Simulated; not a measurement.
# What PBE and r²SCAN cost for YbFeS2

The system is a crystal of composition YbFeS2. A run at the r²SCAN level (4 atoms, 12×12×12 k mesh) finished in 4.6 min, on 1 thread of an Intel Xeon 6975P-C (Granite Rapids).

Cell: 4 atoms, space group R-3m, edges of 6.319 Å, angles of 35°, 18.49 Å³ per atom. Single points with forces, stress and populations, computed with an electronic-structure code. Settings: a 12×12×12 k mesh; spin-polarised. Hardware for each run: 1 thread of an Intel Xeon 6975P-C (Granite Rapids).
- PBE (plane waves to 420 eV with PAW; started from an earlier run; also bands on a path, DOS, Bader charges and fields on a grid): 90 s; no gap, pressure 0.0 GPa, net moment 3.99 μB
- r²SCAN (plane waves to 500 eV with PAW): 4.6 min; no gap, pressure 0.2 GPa, net moment 4.00 μB

No ratio is drawn from the two times, since the runs differ in settings.

The r²SCAN run was launched with `dft run input.yaml --threads 1 --pin off --max-ram 2560MiB --backend cpu --events-out ev --progress --plain --runs-dir out`.

Times are wall-clock times, each measured once on a shared host, where other jobs can slow it. The program was a development build of December 2026, and later builds may differ in speed. With spin, its times can include a search for a lower state. Some runs may not have reached the lowest state. Results belong to these settings; their convergence is not shown here.
